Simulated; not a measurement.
# How long does CCSD(T) take for CH3SSbSe?

CH3SSbSe (SMILES [Se]=C[S][SbH2]) has 7 atoms, and is taken here as neutral and with spin multiplicity 1. A run at the CCSD(T)/def2-TZVPP level (213 basis functions) took 1.9 min, on 4 threads of an AMD EPYC 7B13 (Zen 3). Every run below took under five minutes.

Neighbour distances include: Sb–S 2.45 Å, C–Se 1.76 Å, C–S 1.71 Å, Sb–H 1.71 Å. Single points, computed with an electronic-structure code. Settings: core potential. Each one ran with 4 threads of an AMD EPYC 7B13 (Zen 3).

| Method | Basis | Energy (hartree) | Correlation energy (hartree) | HOMO–LUMO gap (eV) | Dipole (D) | Wall time | Notes |
| --- | --- | --- | --- | --- | --- | --- | --- |
| LDA | def2-TZVPP (213 functions) | −3074.39954 | – | 1.90 | – | 1.2 s |  |
| revPBE-D4 | def2-TZVPP (213 functions) | −3079.71307 | – | 1.95 | – | 1.7 s |  |
| B97M-V | def2-TZVPP (213 functions) | −3079.38078 | – | 2.34 | – | 6.0 s |  |
| r²SCAN-D4 | def2-TZVPP (213 functions) | −3079.95499 | – | 2.19 | 3.84 | 3.9 s | also forces |
| HSE06-D4 | def2-TZVPP (213 functions) | −3079.45167 | – | 3.01 | – | 3.3 s |  |
| LC-ωPBE | def2-TZVPP (213 functions) | −3079.46033 | – | 8.40 | – | 2.7 s |  |
| PBE0-D4 | def2-TZVPP (213 functions) | −3079.45984 | – | 3.77 | – | 2.7 s |  |
| PBE-QIDH | def2-TZVPP (213 functions) | −3078.83859 | – | – | – | 6.0 s | 19 frozen orbitals |
| MP2 | def2-QZVPP (388 functions) | −3077.83495 | −1.52765 | – | – | 19 s | 19 frozen orbitals |
| RPA@PBE | def2-TZVPP (213 functions) | −3077.63594 | −1.45901 | – | – | 4.2 s | 19 frozen orbitals |
| CCSD(T) | def2-TZVPP (213 functions) | −3077.26439 | −1.01942 | – | – | 1.9 min | 19 frozen orbitals |

With matching settings and hardware, PBE-QIDH/def2-TZVPP took about 5.0 times as long as LDA/def2-TZVPP, RPA@PBE/def2-TZVPP about 3.5 times and CCSD(T)/def2-TZVPP about 93 times. No ratio to LDA/def2-TZVPP is drawn for r²SCAN-D4/def2-TZVPP or MP2/def2-QZVPP, since the runs differ in settings.

The CCSD(T)/def2-TZVPP run was launched with `dft run in.yaml --threads 4 --pin off --events-out ev --progress --plain --max-ram 10444MiB`.

Times are wall-clock times, each measured once on a shared host, where other jobs can slow it. The times of the program are those of a development build of December 2026. Unless noted, its times include a search for a lower state from other starts. Results belong to these settings; their convergence is not shown here.
